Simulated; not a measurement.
# Timings for Na2F2: PBE, PBE0 and more

Na2F2 has 4 atoms, and is taken here with a charge of −1 and with spin multiplicity 2. A run at the PBE0-D4/def2-TZVPD level (150 basis functions) finished in 8.5 s, on 4 threads of an Arm Neoverse V2. Every run below took under ten seconds.

Neighbour distances: Na–Na 2.83 Å, Na–F 2.07 Å. Single points, computed with an electronic-structure code. Settings: def2-TZVPD (150 functions); unrestricted. Hardware for each run: 4 threads of an Arm Neoverse V2.
- PBE-D4 (no search from other starts; started from an earlier run): 2.4 s; energy −524.12396 hartree
- r²SCAN-D4 (no search from other starts; started from an earlier run): 4.5 s; energy −524.39868 hartree
- PBE0-D4: 8.5 s; energy −524.14370 hartree

No ratio to PBE-D4 is drawn for r²SCAN-D4 or PBE0-D4, because of different settings or a start from an earlier run. The highest filled level lies above zero in at least one run, where the extra charge is then held only by the finite basis.

The PBE0-D4 run was launched with `dft run in.yaml --threads 4 --pin off --events-out ev --progress --plain --max-ram 3916MiB`.

Times are wall-clock times, each measured once on a host shared with other jobs, which makes it rough. The program was a development build of December 2026, and later builds may differ in speed. Unless noted, its times include a search for a lower state from other starts. The results hold for the settings shown, and need not be converged.
